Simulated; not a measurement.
The cost of calculations on Li6Al

Li6Al has 7 atoms, and is taken here as neutral and with spin multiplicity 2. A run at the CCSD(T)/def2-TZVPD level (145 basis functions) needed 34 s, on 4 threads of an Arm Neoverse V2, building on an earlier run.

Neighbour distances: Li–Al 2.59 to 2.65 Å, Li–Li 2.97 to 3.18 Å. Single points, run with an electronic-structure code. Settings: unrestricted; no search from other starts. Each one ran with 4 threads of an Arm Neoverse V2.

Method     Basis                       Energy (hartree)  Correlation energy (hartree)  Dipole (D)  Wall time  Notes
LDA        def2-TZVP (121 functions)   −285.70907        –                             –           0.75 s     started from an earlier run
PBE-D4     def2-TZVP (121 functions)   −287.30336        –                             0.71        1.7 s      started from an earlier run; also forces
r²SCAN-D4  def2-TZVP (121 functions)   −287.50880        –                             –           3.9 s      started from an earlier run
HF         STO-3G (39 functions)       −283.12920        –                             –           0.15 s
B3LYP-D4   def2-TZVP (121 functions)   −287.61797        –                             –           1.8 s      started from an earlier run
BHLYP-D4   def2-TZVP (121 functions)   −287.53390        –                             –           1.9 s      started from an earlier run
ωB97M-V    def2-TZVP (121 functions)   −287.47229        –                             –           7.0 s      started from an earlier run
PBE-QIDH   def2-TZVP (121 functions)   −287.26078        –                             –           3.7 s      5 frozen orbitals; started from an earlier run
MP2        def2-TZVP (121 functions)   −286.93472        −0.33218                      –           0.95 s     5 frozen orbitals; started from an earlier run
RPA@PBE    def2-TZVP (121 functions)   −287.28280        −0.71210                      –           2.2 s      5 frozen orbitals; started from an earlier run
CCSD(T)    def2-TZVPD (145 functions)  −287.01432        −0.40956                      –           34 s       5 frozen orbitals; started from an earlier run

No ratio to PBE-D4/def2-TZVP is drawn for the higher levels, since the runs differ in settings. ⟨S²⟩ of the unrestricted determinant reaches 1.42, against 0.75 for a pure spin state. The T1 diagnostic reaches 0.070, so coupled cluster is less dependable here than usual.

The CCSD(T)/def2-TZVPD run was launched with:
    dft run in.yaml --threads 4 --pin off --events-out ev --progress --plain --max-ram 3916MiB

Each time is the wall time of a single run on a host shared with other jobs, which makes it rough. The times of the program are those of a development build of December 2026. Results belong to these settings; their convergence is not shown here.
